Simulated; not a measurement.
# BeZnSnH2S at 3 levels of theory: results, times and hardware

BeZnSnH2S has 6 atoms, and is taken here as neutral and with spin multiplicity 1. A run at the CCSD(T)/def2-SVP level (94 basis functions) took 30 s, on 1 thread of an Intel Xeon at 2.5 GHz (Skylake/Cascade Lake). Every run below took under a minute.

Neighbour distances include: Zn–Sn 2.86 Å, Sn–S 2.50 Å, Be–Sn 2.60 Å, Be–Zn 2.43 Å. Single points, run with an electronic-structure code. Settings: core potential. Hardware for each run: 1 thread of an Intel Xeon at 2.5 GHz (Skylake/Cascade Lake).
- PBE0 (def2-TZVPD, 193 functions; also forces): 25 s; energy −2407.50580 hartree, HOMO–LUMO gap 3.32 eV, dipole 3.13 D
- MP2 (def2-TZVPP, 203 functions; 14 frozen orbitals): 23 s; energy −2405.94962 hartree, correlation energy −1.41082 hartree
- CCSD(T) (def2-SVP, 94 functions; 14 frozen orbitals): 30 s; energy −2404.80092 hartree, correlation energy −0.67237 hartree

No ratio to PBE0/def2-TZVPD is drawn for MP2/def2-TZVPP or CCSD(T)/def2-SVP, since the runs differ in settings.

The CCSD(T)/def2-SVP run was launched with `dft run input.yaml --threads 1 --pin off --max-ram 2610MiB --events-out events.jsonl --progress --plain --runs-dir runs`.

Each time is the wall time of a single run on a host shared with other jobs, which makes it rough. The times of the program are those of a development build of December 2026. Unless noted, its times include a search for a lower state from other starts. The results hold for the settings shown, and need not be converged.
